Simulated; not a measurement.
# The cost of calculations on CHFGe

CHFGe (SMILES F[CH]=[Ge]) has 4 atoms, and is taken here as neutral and with spin multiplicity 1. A run at the CCSD(T)/def2-TZVPP level (124 basis functions) took 7.8 s, on 1 thread of an Intel Xeon 6975P-C (Granite Rapids).

Neighbour distances: Ge–C 1.83 Å, C–F 1.33 Å, C–H 1.11 Å. Single points, run with an electronic-structure code. Each run used 1 thread of an Intel Xeon 6975P-C (Granite Rapids).
- PBE0 (def2-TZVPD, 140 functions; also forces): 2.1 s; energy −2215.11482 hartree, HOMO–LUMO gap 2.98 eV, dipole 1.24 D
- CCSD(T) (def2-TZVPP, 124 functions; 11 frozen orbitals): 7.8 s; energy −2213.88467 hartree, correlation energy −0.66882 hartree

No cost ratio is given, since the runs differ in settings.

Another geometry was used too. Neighbour distances: Ge–C 1.83 Å, C–F 1.38 Å, C–H 1.09 Å. Single point, computed with an electronic-structure code. Settings: def2-SVP (65 functions); no search from other starts. r²SCAN-D4 took 0.70 s on 1 thread of an Intel Xeon 6975P-C (Granite Rapids). Result: energy −2215.01409 hartree.

The CCSD(T)/def2-TZVPP run was launched with `dft run input.yaml --threads 1 --pin off --max-ram 2610MiB --events-out events.jsonl --progress --plain --runs-dir runs`.

Each time is the wall time of a single run on a shared host, where other jobs can slow it. The program was a development build of December 2026, and later builds may differ in speed. Unless noted, its times include a search for a lower state from other starts. The results hold for the settings shown, and need not be converged.
